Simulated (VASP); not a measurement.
# Y8P8O31: results and run times by method

The system is a supercell of composition Y8P8O31. A run at the r²SCAN level (47 atoms, 1×1×1 shifted k mesh) needed 57 min in VASP, with 1 MPI rank on an Intel Xeon Platinum 8259CL (Cascade Lake).

Cell: 47 atoms, edges of 9.052, 9.052 and 9.634 Å, angles of 57.9°, 57.9° and 64.3°, 11.77 Å³ per atom. Single point with forces, stress and fields on a grid, computed with VASP 6.6.1. Settings: plane waves to 520 eV with PAW (O, P, Y_sv); a 1×1×1 k mesh; no spin polarisation. LDA took 2.3 min with 1 MPI rank on an AMD EPYC 9R45 (Zen 5). Result: gap 2.64 eV, pressure 0.5 GPa, largest force 7.539 eV/Å.

The forces show that the atoms are well away from equilibrium.

Another structure of this composition: 47 atoms, edges of 9.138, 9.138 and 9.746 Å, angles of 57.8°, 57.8° and 64.5°, 12.13 Å³ per atom. Single point with forces, stress and fields on a grid, computed with VASP 6.6.1. Settings: plane waves to 520 eV with PAW (O, P, Y_sv); a 1×1×1 shifted k mesh; no spin polarisation. r²SCAN took 57 min with 1 MPI rank on an Intel Xeon Platinum 8259CL (Cascade Lake). Result: gap 5.01 eV, pressure −1.3 GPa, largest force 0.654 eV/Å.

The forces show that the atoms are well away from equilibrium. The time of r²SCAN includes a first step with PBE, which took 17 min.

Each step of the r²SCAN run was launched with `mpirun -np 1 vasp_std > vasp.out`.

Times are wall-clock times, each measured once on a shared host, where other jobs can slow it. Gaps lie between the cell's highest filled and lowest empty level on the k mesh. The 1×1×1 mesh is coarse, and a denser one would cost more. Results belong to these settings; their convergence is not shown here.
